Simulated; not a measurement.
# What PBE and r²SCAN cost for Co3In

The system is a crystal of composition Co3In. A run at the r²SCAN level (4 atoms, 12×12×12 k mesh) finished in 47 s, on 1 thread of an Intel Xeon at 2.5 GHz (Skylake/Cascade Lake).

Cell: 4 atoms, space group Fm-3m, edges of 4.216 Å, angles of 60°, 13.25 Å³ per atom. Single points with forces and stress, computed with an electronic-structure code. Settings: a 12×12×12 k mesh; no spin polarisation. Hardware for each run: 1 thread of an Intel Xeon at 2.5 GHz (Skylake/Cascade Lake).

| Method | Basis | Gap (eV) | Pressure (GPa) | Wall time |
| --- | --- | --- | --- | --- |
| PBE | PAW, 420 eV | none | −4.8 | 14 s |
| r²SCAN | PAW, 500 eV | none | −11.2 | 47 s |

No cost ratio is given, since the runs differ in settings.

The r²SCAN run was launched with `dft run input.yaml --threads 1 --pin off --max-ram 2560MiB --backend cpu --events-out ev --progress --plain --runs-dir out`.

Each time is the wall time of a single run on a shared host, where other jobs can slow it. The times of the program are those of a development build of December 2026. The results hold for the settings shown, and need not be converged.
